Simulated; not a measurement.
# What PBE and CCSD(T) cost for GaF3

GaF3 has 4 atoms, and is taken here as neutral and with spin multiplicity 3, which need not be its ground state. A run at the CCSD(T)/def2-TZVPP level (141 basis functions) needed 92 s, on 4 threads of an Arm Neoverse V1, building on an earlier run. Every run below took under five minutes.

Neighbour distances: Ga–F 1.78 to 1.96 Å. Single points, computed with an electronic-structure code. Settings: unrestricted; no search from other starts; started from an earlier run. Each one ran with 4 threads of an Arm Neoverse V1.

| Method | Basis | Energy (hartree) | Correlation energy (hartree) | Wall time | Notes |
| --- | --- | --- | --- | --- | --- |
| BLYP-D4 | def2-TZVP (141 functions) | −2224.55005 | – | 1.4 s |  |
| PBE-D4 | def2-TZVP (141 functions) | −2223.91609 | – | 1.4 s |  |
| r²SCAN-D4 | def2-TZVP (141 functions) | −2224.35188 | – | 3.3 s |  |
| HF | def2-TZVP (141 functions) | −2221.65614 | – | 2.4 s |  |
| B3LYP-D4 | def2-TZVP (141 functions) | −2224.52753 | – | 2.0 s |  |
| BHLYP-D4 | def2-TZVP (141 functions) | −2224.33157 | – | 2.3 s |  |
| PBE0-D4 | def2-TZVP (141 functions) | −2223.93398 | – | 2.0 s |  |
| PBE-QIDH | def2-TZVP (141 functions) | −2223.54598 | – | 3.1 s | 12 frozen orbitals |
| MP2 | def2-TZVP (141 functions) | −2222.57671 | −0.92055 | 2.3 s | 12 frozen orbitals |
| RPA@PBE | def2-TZVP (141 functions) | −2223.01514 | −1.45444 | 2.3 s | 12 frozen orbitals |
| CCSD(T) | def2-TZVPP (141 functions) | −2222.62447 | −0.96831 | 92 s | 12 frozen orbitals |

No ratio to PBE-D4/def2-TZVP is drawn for the higher levels, because of different settings or a start from an earlier run. The T1 diagnostic reaches 0.048, so coupled cluster is less dependable here than usual.

The CCSD(T)/def2-TZVPP run was launched with `dft run in.yaml --threads 4 --pin off --events-out ev --progress --plain --max-ram 3916MiB`.

Times are wall-clock times, each measured once on a host shared with other jobs, which makes it rough. The times of the program are those of a development build of December 2026. Results belong to these settings; their convergence is not shown here.
